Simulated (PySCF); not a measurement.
# The cost of calculations on C4H9N

C4H9N (SMILES CC1CNC1) has 14 atoms, and is taken here as neutral and with spin multiplicity 1. A run at the PBE0/def2-TZVP level (209 basis functions) needed 8.5 s in PySCF, on 1 thread of an Arm Neoverse V1.

Neighbour distances: C–N 1.47 Å, C–C 1.52 to 1.54 Å, N–H 1.01 Å, C–H 1.09 to 1.10 Å. Single point, run with PySCF 2.14.0 (with in-house routines). Settings: def2-TZVP (209 functions); density fitting; continuum solvent, chloroform. PBE0 took 8.5 s on 1 thread of an Arm Neoverse V1. Result: energy −212.37900 hartree, HOMO–LUMO gap 7.81 eV, dipole 1.51 D.

The geometry is the same as above. NMR calculation with field gradients and fields on a grid, run with PySCF 2.14.0 (with in-house routines). Settings: pcSseg-1 (130 functions); density fitting; continuum solvent, chloroform. KT3 took 13 s on 1 thread of an Arm Neoverse V1. Result: mean C shielding 140.4 ppm, mean H shielding 29.31 ppm, HOMO–LUMO gap 5.72 eV.

Each time is the wall time of a single run on a host shared with other jobs, which makes it rough. Results belong to these settings; their convergence is not shown here.
